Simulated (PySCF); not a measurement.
# The cost of calculations on C2H8B2N2

C2H8B2N2 (SMILES C#C[BH-]1[NH2+][BH2-][NH2+]1) has 14 atoms, and is taken here as neutral and with spin multiplicity 1. An NMR calculation at the PBE0/pcSseg-1 level (142 basis functions) took 12 s in PySCF, on 1 thread of an Arm Neoverse V1.

Neighbour distances include: C–C 1.22 Å, B–N 1.60 Å, B–C 1.56 Å, N–H 1.02 Å. NMR calculations, computed with PySCF 2.14.0 (with in-house routines). Settings: density fitting. Each run used 1 thread of an Arm Neoverse V1.

| Method | Basis | Mean C shielding (ppm) | Mean H shielding (ppm) | HOMO–LUMO gap (eV) | Wall time | Notes |
| --- | --- | --- | --- | --- | --- | --- |
| KT3 | pcSseg-2 (328 functions) | 93.4 | 28.86 | 5.47 | 65 s |  |
| PBE0 | pcSseg-1 (142 functions) | 87.4 | 28.86 | 7.98 | 12 s | also field gradients |

No ratio is drawn from the two times, since the runs differ in settings.

Each time is the wall time of a single run on a shared host, where other jobs can slow it. The results hold for the settings shown, and need not be converged.
